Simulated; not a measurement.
# The cost of calculations on BeI2

The system is a crystal of composition BeI2. A relaxation of cell and atoms at the r²SCAN+rVV10 level (6 atoms, 6×6×6 k mesh) took 2.3 min, on 2 threads of an Arm Neoverse V2. Every run below took under five minutes.

Starting cell: 6 atoms, space group I-42d, edges of 6.749 Å, angles of 126.4°, 126.4° and 79.2°, 32.06 Å³ per atom. Relaxation of cell and atoms, computed with an electronic-structure code. Settings: plane waves to 500 eV with PAW; a 6×6×6 k mesh; no spin polarisation. r²SCAN+rVV10 took 2.3 min on 2 threads of an Arm Neoverse V2. Result: relaxed volume 32.02 Å³/atom, gap 4.14 eV.

Starting cell: 6 atoms, space group I-42d, edges of 6.843 Å, angles of 121.4°, 121.4° and 87.6°, 36.93 Å³ per atom. Relaxation of cell and atoms, run with an electronic-structure code. Settings: plane waves to 420 eV with PAW; a 4×4×4 k mesh; no spin polarisation. PBEsol took 33 s on 2 threads of an Arm Neoverse V2. Result: relaxed volume 32.06 Å³/atom, gap 3.68 eV.

The r²SCAN+rVV10 run was launched with `dft run input.yaml --threads 2 --pin off --max-ram 2211MiB --backend cpu --events-out ev --progress --plain --runs-dir out`.

Times are wall-clock times, each measured once on a shared host, where other jobs can slow it. The program was a development build of December 2026, and later builds may differ in speed. Gaps are read on the k mesh, which can miss the band edges. Results belong to these settings; their convergence is not shown here.
